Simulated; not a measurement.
# What PBE and CCSD(T) cost for Si9H13F

Si9H13F has 23 atoms, and is taken here as neutral and with spin multiplicity 1. A run at the CCSD(T)/def2-TZVPP level finished in 88 s, on one NVIDIA H100 GPU and 4 threads of an AMD EPYC 7R13 (Zen 3).

Neighbour distances: Si–Si 2.35 to 2.38 Å, Si–F 1.64 Å, Si–H 1.50 Å. Single points, computed with an electronic-structure code. Settings: def2-TZVPP. Each one ran with one NVIDIA H100 GPU and 4 threads of an AMD EPYC 7R13 (Zen 3).

| Method | Energy (hartree) | Dipole (D) | Wall time | Notes |
| --- | --- | --- | --- | --- |
| LDA | −2702.23643 | 1.42 | 5.7 s | also forces |
| PBE-D4 | −2711.94844 | 1.30 | 7.2 s | also forces |
| B97M-V | −2712.66837 | 1.20 | 6.8 s | also forces |
| r²SCAN-D4 | −2713.09017 | 1.33 | 11 s | also forces |
| B3LYP-D4 | −2713.58747 | 1.38 | 4.7 s | also forces |
| PBE0-D4 | −2712.20633 | 1.41 | 8.3 s | also forces |
| ωB97M-V | −2713.10365 | 1.36 | 6.3 s | also forces |
| B2PLYP | −2712.18110 | – | 6.9 s |  |
| MP2 | −2708.96130 | – | 5.3 s |  |
| CCSD(T) | −2709.16591 | – | 88 s |  |

No ratio to PBE-D4 is drawn for the higher levels, because of different settings or a GPU on a shared host.

Times are wall-clock times, each measured once on a shared host, where other jobs can slow it. Other jobs may have used the GPU too. The times of the program are those of a development build of December 2026. Unless noted, its times include a search for a lower state from other starts. Results belong to these settings; their convergence is not shown here.
